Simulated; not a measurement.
# TaNbRe2: results and run times by method

The system is a crystal of composition TaNbRe2. A relaxation of cell and atoms at the r²SCAN level (4 atoms, 12×12×12 k mesh) needed 95 s, on 1 thread of an AMD EPYC 7R43 (Zen 3). Every run below took under five minutes.

Starting cell: 4 atoms, space group Fm-3m, edges of 4.523 Å, angles of 60°, 16.36 Å³ per atom. Relaxations of cell and atoms, run with an electronic-structure code. Settings: a 12×12×12 k mesh; no spin polarisation.

| Method | Basis | Relaxed volume (Å³/atom) | Gap (eV) | Wall time | Hardware |
| --- | --- | --- | --- | --- | --- |
| PBE | PAW, 420 eV | 16.41 | none | 22 s | 1 thread, Intel Xeon Platinum 8375C (Ice Lake) |
| r²SCAN | PAW, 500 eV | 16.21 | none | 95 s | 1 thread, AMD EPYC 7R43 (Zen 3) |

No ratio is drawn from the two times, since the runs differ in hardware and settings.

The r²SCAN run was launched with `dft run input.yaml --threads 1 --pin off --max-ram 2560MiB --backend cpu --events-out ev --progress --plain --runs-dir out`.

Times are wall-clock times, each measured once on a shared host, where other jobs can slow it. The times of the program are those of a development build of December 2026. The results hold for the settings shown, and need not be converged.
